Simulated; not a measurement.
The cost of calculations on C4MoN4S

C4MoN4S has 10 atoms, and is taken here with a charge of −1 and with spin multiplicity 2. A run at the MP2/def2-SVPD level (221 basis functions) needed 13 s, on 4 threads of an Arm Neoverse V2, building on an earlier run. Every run below took under a minute.

Neighbour distances: Mo–S 2.10 Å, Mo–C 2.10 Å, C–N 1.17 Å. Single points, run with an electronic-structure code. Settings: unrestricted; no search from other starts. Each run used 4 threads of an Arm Neoverse V2.

Method     Basis                       Energy (hartree)  Correlation energy (hartree)  Wall time  Notes
PBE-D4     def2-SVPD (221 functions)   −837.01635        –                             6.0 s      core potential; started from an earlier run
r²SCAN-D4  def2-TZVPD (382 functions)  −837.94094        –                             23 s       core potential; started from an earlier run
HF         STO-3G (76 functions)       −4693.77635       –                             2.4 s
PBE0-D4    def2-SVPD (221 functions)   −836.96540        –                             11 s       core potential; started from an earlier run
MP2        def2-SVPD (221 functions)   −835.68449        −1.68714                      13 s       13 frozen orbitals; core potential; started from an earlier run

No ratio to PBE-D4/def2-SVPD is drawn for r²SCAN-D4/def2-TZVPD, PBE0-D4/def2-SVPD or MP2/def2-SVPD, because of different settings or a start from an earlier run. ⟨S²⟩ of the unrestricted determinant reaches 2.35, against 0.75 for a pure spin state.

The MP2/def2-SVPD run was launched with:
    dft run in.yaml --threads 4 --pin off --events-out ev --progress --plain --max-ram 6963MiB

Each time is the wall time of a single run on a host shared with other jobs, which makes it rough. The times of the program are those of a development build of December 2026. Results belong to these settings; their convergence is not shown here.
